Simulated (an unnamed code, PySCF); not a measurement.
# Timings for C4H10P2Si: r²SCAN and more

C4H10P2Si (SMILES C=CCP=PC[SiH3]) has 17 atoms, and is taken here as neutral and with spin multiplicity 1.

Neighbour distances include: P–P 2.03 Å, C–P 1.87 to 1.89 Å, Si–C 1.91 Å, C–C 1.32 to 1.49 Å. Single points, computed with the unnamed code. Each one ran with 4 threads of an Arm Neoverse V1.

| Method | Basis | Energy (hartree) | Wall time | Notes |
| --- | --- | --- | --- | --- |
| r²SCAN-D4 | def2-SVP (160 functions) | −1129.99855 | 2.4 s | no search from other starts |
| HF | STO-3G (57 functions) | −1114.80433 | 0.28 s |  |

No cost ratio is given, since the runs differ in settings.

Another geometry was used too. Neighbour distances include: P–P 2.03 Å, C–P 1.85 to 1.87 Å, Si–C 1.91 Å, C–C 1.32 to 1.50 Å. NMR calculation with field gradients, a triplet excitation and fields on a grid, computed with PySCF 2.14.0 (with in-house routines). Settings: pcSseg-1 (190 functions); density fitting; PBE0. Result: mean C shielding 101.6 ppm, mean H shielding 27.41 ppm, HOMO–LUMO gap 4.41 eV.

The r²SCAN-D4/def2-SVP run was launched with `dft run input.yaml --threads 4 --pin off --max-ram 7830MiB --events-out events.jsonl --progress --plain --runs-dir runs`.

Each time is the wall time of a single run on a host shared with other jobs, which makes it rough. The times of the unnamed code are those of a development build of December 2026. Unless noted, its times include a search for a lower state from other starts. The results hold for the settings shown, and need not be converged.
